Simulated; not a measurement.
CH4NSe at 6 levels of theory: results, times and hardware

CH4NSe (SMILES NC[Se-]) has 7 atoms, and is taken here with a charge of −1 and with spin multiplicity 1. A run at the CCSD(T)/def2-TZVPPD level (199 basis functions) finished in 1.7 min, on 2 threads of an Arm Neoverse V1. Every run below took under five minutes.

Neighbour distances: C–Se 1.97 Å, C–N 1.46 Å, N–H 1.02 Å, C–H 1.09 Å. Single points, computed with an electronic-structure code. Settings: def2-TZVPPD (199 functions). Each one ran with 2 threads of an Arm Neoverse V1.

Method     Energy (hartree)  Correlation energy (hartree)  HOMO–LUMO gap (eV)  Wall time  Notes
PBE-D4     −2496.42015       –                             –                   2.5 s
r²SCAN-D4  −2496.82843       –                             –                   6.0 s
B3LYP-D4   −2496.94645       –                             –                   3.8 s
PBE0-D4    −2496.50277       –                             4.02                3.4 s
ωB97M-V    −2496.71560       –                             –                   12 s
CCSD(T)    −2495.27100       −0.72896                      –                   1.7 min    11 frozen orbitals

On like hardware and at like settings, r²SCAN-D4 took about 2.4 times as long as PBE-D4, ωB97M-V about 4.8 times and CCSD(T) about 41 times.

The CCSD(T) run was launched with:
    dft run in.yaml --threads 2 --pin off --events-out ev --progress --plain --max-ram 4352MiB

Times are wall-clock times, each measured once on a host shared with other jobs, which makes it rough. The program was a development build of December 2026, and later builds may differ in speed. Unless noted, its times include a search for a lower state from other starts. Results belong to these settings; their convergence is not shown here.
